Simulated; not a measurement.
What r²SCAN and PBE0 cost for C4H8ClFSi

C4H8ClFSi (SMILES F[Si]1(Cl)CCCC1) has 15 atoms, and is taken here as neutral and with spin multiplicity 3, which need not be its ground state. A run at the PBE0/def2-SVPD level (218 basis functions) finished in 33 s, on 4 threads of an Arm Neoverse V1.

Neighbour distances include: Si–Cl 2.06 Å, Si–F 1.63 Å, Si–C 1.87 Å, C–C 1.54 Å. Single point, computed with an electronic-structure code. Settings: def2-SVPD (218 functions); unrestricted. PBE0 took 33 s on 4 threads of an Arm Neoverse V1. Result: energy −1005.69675 hartree.

Another geometry was used too. Neighbour distances include: Si–Cl 2.01 Å, Si–F 1.62 Å, Si–C 1.90 Å, C–C 1.53 to 1.54 Å. Single point, run with an electronic-structure code. Settings: def2-SVP (146 functions); unrestricted; no search from other starts. r²SCAN-D4 took 5.1 s on 4 threads of an Arm Neoverse V1. Result: energy −1006.03612 hartree.

The PBE0/def2-SVPD run was launched with:
    dft run input.yaml --threads 4 --pin off --max-ram 7830MiB --events-out events.jsonl --progress --plain --runs-dir runs

Each time is the wall time of a single run on a host shared with other jobs, which makes it rough. The program was a development build of December 2026, and later builds may differ in speed. Unless noted, its times include a search for a lower state from other starts. The results hold for the settings shown, and need not be converged.
